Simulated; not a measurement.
# Y2Si62: results and run times by method

The system is a supercell of composition Y2Si62. A run at the HSE06 level (64 atoms, 1×1×1 shifted k mesh) needed 40 s, on one NVIDIA H100 GPU and 2 threads of an AMD EPYC 7R13 (Zen 3). Every run below took under a minute.

Cell: 64 atoms, edges of 10.866 Å, angles of 90°, 20.04 Å³ per atom. Single points with forces, populations and analysis of states, run with an electronic-structure code. Settings: a 1×1×1 shifted k mesh; no spin polarisation; symmetry off. Each one ran with one NVIDIA H100 GPU and 2 threads of an AMD EPYC 7R13 (Zen 3).
- LDA (plane waves to 420 eV with PAW): 4.4 s; gap 0.47 eV, largest force 0.065 eV/Å
- PBE (plane waves to 420 eV with PAW): 4.6 s; gap 0.54 eV, largest force 0.116 eV/Å
- r²SCAN (plane waves to 500 eV with PAW): 7.7 s; gap 0.69 eV, largest force 0.311 eV/Å
- HSE06 (plane waves to 420 eV with PAW): 40 s; gap 1.04 eV, largest force 0.418 eV/Å
- PBE0 (plane waves to 420 eV with PAW): 34 s; gap 1.72 eV, largest force 0.450 eV/Å

No ratio to PBE is drawn for r²SCAN, HSE06 or PBE0, because of different settings or a GPU on a shared host. From PBE to HSE06 the gap goes from 0.54 to 1.04 eV.

The HSE06 run was launched with `dft run in.yaml --threads 2 --pin off --max-ram 30400MiB --runs-dir r --events-out ev --progress --plain --backend cuda --devices 0, --max-vram 18GiB`.

Times are wall-clock times, each measured once on a host shared with other jobs, which makes it rough. Other jobs may have used the GPU too. The times of the program are those of a development build of December 2026. Gaps lie between the cell's highest filled and lowest empty level on the k mesh. Results belong to these settings; their convergence is not shown here.
